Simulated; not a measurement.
# CH5O2Si: results and run times by method

CH5O2Si (SMILES C[SiH]([O-])O) has 9 atoms, and is taken here with a charge of −1 and with spin multiplicity 1. A run at the CCSD(T)/def2-SVPD level (130 basis functions) finished in 39 s, on 2 threads of an AMD EPYC (Zen 3). Every run below took under a minute.

Neighbour distances include: Si–O 1.59 to 1.74 Å, Si–C 1.91 Å, Si–H 1.53 Å, O–H 0.96 Å. Single points, run with an electronic-structure code. Hardware for each run: 2 threads of an AMD EPYC (Zen 3).

| Method | Basis | Energy (hartree) | Correlation energy (hartree) | HOMO–LUMO gap (eV) | Wall time | Notes |
| --- | --- | --- | --- | --- | --- | --- |
| PBE0 | def2-TZVPD (205 functions) | −480.95090 | – | 5.32 | 14 s | also forces |
| MP2 | def2-TZVPPD (250 functions) | −480.45507 | −0.81207 | – | 13 s | 8 frozen orbitals |
| CCSD(T) | def2-SVPD (130 functions) | −480.03642 | −0.72497 | – | 39 s | 8 frozen orbitals |

No ratio to PBE0/def2-TZVPD is drawn for MP2/def2-TZVPPD or CCSD(T)/def2-SVPD, since the runs differ in settings.

Another geometry was used too. Neighbour distances include: Si–O 1.54 to 1.70 Å, Si–C 1.92 Å, Si–H 1.50 Å, O–H 0.95 Å. Single point, run with an electronic-structure code. Settings: def2-SVPD (130 functions); no search from other starts. r²SCAN-D4 took 4.2 s on 2 threads of an AMD EPYC (Zen 3). Result: energy −480.83426 hartree.

The CCSD(T)/def2-SVPD run was launched with `dft run input.yaml --threads 2 --pin off --max-ram 4350MiB --events-out events.jsonl --progress --plain --runs-dir runs`.

Each time is the wall time of a single run on a host shared with other jobs, which makes it rough. The times of the program are those of a development build of December 2026. Unless noted, its times include a search for a lower state from other starts. The results hold for the settings shown, and need not be converged.
